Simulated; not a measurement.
# MgH8O4Cl2: results and run times by method

The system is a periodic cell of composition MgH8O4Cl2. A run at the r²SCAN level (60 atoms, 3×3×2 k mesh) took 6.8 min, on 1 thread of an Arm Neoverse N1. Every run below took under ten minutes.

Cell: 60 atoms, space group Pbcn, edges of 7.256, 8.428 and 11.041 Å, angles of 90°, 11.25 Å³ per atom. Single points with forces, stress, populations and field gradients, computed with an electronic-structure code. Settings: a 3×3×2 k mesh; no spin polarisation. Each run used 1 thread of an Arm Neoverse N1.

| Method | Basis | Gap (eV) | Pressure (GPa) | Largest force (eV/Å) | Wall time | Notes |
| --- | --- | --- | --- | --- | --- | --- |
| PBE | PAW, 420 eV | 5.34 | 0.6 | 0.004 | 3.4 min |  |
| r²SCAN | PAW, 500 eV | 5.96 | −1.7 | 0.470 | 6.8 min | also fields on a grid |

No ratio is drawn from the two times, since the runs differ in settings.

The r²SCAN run was launched with `dft run input.yaml --threads 1 --pin off --max-ram 3072MiB --backend cpu --events-out ev --progress --plain --runs-dir out`.

Times are wall-clock times, each measured once on a host shared with other jobs, which makes it rough. The times of the program are those of a development build of December 2026. Gaps are read on the k mesh, which can miss the band edges. The results hold for the settings shown, and need not be converged.
